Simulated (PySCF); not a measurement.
# How long does B3LYP take for PO4?

PO4 (SMILES O=P([O-])([O-])[O-]) has 5 atoms, and is taken here with a charge of −3 and with spin multiplicity 1. An NMR calculation at the B3LYP/pcSseg-2 level (187 basis functions) took 9.2 s in PySCF, on 1 thread of an Intel Xeon Platinum 8559C (Emerald Rapids). Every run below took under a minute.

Neighbour distances: P–O 1.60 Å. NMR calculations, run with PySCF 2.14.0 (with in-house routines). Settings: pcSseg-2 (187 functions); density fitting. Each one ran with 1 thread of an Intel Xeon Platinum 8559C (Emerald Rapids).

| Method | HOMO–LUMO gap (eV) | Wall time |
| --- | --- | --- |
| OPBE | 6.36 | 13 s |
| PBE | 6.08 | 13 s |
| B3LYP | 7.92 | 9.2 s |
| PBE0 | 8.47 | 9.6 s |
| mPW1PW91 | 8.54 | 9.6 s |

On like hardware and at like settings, PBE0 took about 0.74 times as long as PBE. A ratio under one can come from fewer iterations or a quieter host.

Each time is the wall time of a single run on a host shared with other jobs, which makes it rough. Results belong to these settings; their convergence is not shown here.
